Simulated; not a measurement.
# BSiH: results and run times by method

BSiH has 3 atoms, and is taken here with a charge of +1 and with spin multiplicity 2. A run at the CCSDT(Q)/cc-pVTZ level (78 basis functions) needed 97 s, on 1 thread of an Arm Neoverse V2. Every run below took under five minutes.

Neighbour distances: B–Si 2.04 Å, Si–H 1.52 Å. Single points, computed with an electronic-structure code.

| Method | Basis | Energy (hartree) | Correlation energy (hartree) | Wall time | Hardware | Notes |
| --- | --- | --- | --- | --- | --- | --- |
| BLYP | cc-pVTZ (78 functions) | −314.41290 | – | 8.5 s | 1 thread, Arm Neoverse V2 | unrestricted |
| PBE | cc-pVTZ (78 functions) | −314.22393 | – | 11 s | 1 thread, Arm Neoverse V2 | unrestricted |
| B97M-V | cc-pVTZ (78 functions) | −314.35189 | – | 30 s | 1 thread, Arm Neoverse V2 | unrestricted |
| r²SCAN | cc-pVTZ (78 functions) | −314.37159 | – | 24 s | 1 thread, Arm Neoverse V2 | unrestricted |
| HF | cc-pVTZ (78 functions) | −313.72728 | – | 2.8 s | 1 thread, Arm Neoverse V2 | unrestricted |
| B3LYP | cc-pVTZ (78 functions) | −314.43510 | – | 8.0 s | 1 thread, Arm Neoverse V2 | unrestricted |
| PBE0 | cc-pVTZ (78 functions) | −314.25095 | – | 6.5 s | 1 thread, Arm Neoverse V2 | unrestricted |
| ωB97M-V | cc-pVTZ (78 functions) | −314.37312 | – | 18 s | 1 thread, Arm Neoverse V2 | unrestricted |
| B2PLYP | cc-pVTZ (78 functions) | −314.26142 | – | 9.0 s | 1 thread, Arm Neoverse V2 | 6 frozen orbitals; unrestricted |
| MP2 | aug-cc-pVDZ (59 functions) | −313.81210 | −0.11964 | 0.27 s | 1 thread, Arm Neoverse V2 | 6 frozen orbitals; restricted open-shell; no search from other starts |
| RPA@PBE | cc-pVTZ (78 functions) | −314.00895 | −0.31219 | 12 s | 1 thread, Arm Neoverse V2 | 6 frozen orbitals; unrestricted |
| CCSD(T) | cc-pVTZ (78 functions) | −313.89347 | −0.16619 | 31 s | 1 thread, Arm Neoverse V2 | 6 frozen orbitals; unrestricted |
| CCSD(T) | def2-QZVPP (157 functions) | −313.90498 | −0.17266 | 25 s | 1 × NVIDIA H100 + 2 threads, AMD EPYC 7R13 (Zen 3) | 6 frozen orbitals; unrestricted |
| CCSDT(Q) | cc-pVTZ (78 functions) | −313.89663 | −0.19415 | 97 s | 1 thread, Arm Neoverse V2 | 6 frozen orbitals; restricted open-shell |
| CCSDTQ | 6-31G (24 functions) | −313.75971 | −0.11450 | 16 s | 1 thread, Arm Neoverse V2 | 6 frozen orbitals; restricted open-shell |
| full CI | 6-31G (24 functions) | −313.75972 | – | 7.0 s | 1 thread, Arm Neoverse V2 | 6 frozen orbitals; restricted open-shell |

No ratio to PBE/cc-pVTZ is drawn for the higher levels, because of different hardware or settings or searches for a lower state. ⟨S²⟩ of the unrestricted determinant reaches 1.62, against 0.75 for a pure spin state. The T1 diagnostic reaches 0.082, so coupled cluster is less dependable here than usual.

The CCSDT(Q)/cc-pVTZ run was launched with `dft run in.yaml --threads 1 --pin off --events-out ev --progress --plain --max-ram 2393MiB`.

Times are wall-clock times, each measured once on a host shared with other jobs, which makes it rough. Other jobs may have used the GPU too. The times of the program are those of a development build of December 2026. Unless noted, its times include a search for a lower state from other starts. The results hold for the settings shown, and need not be converged.
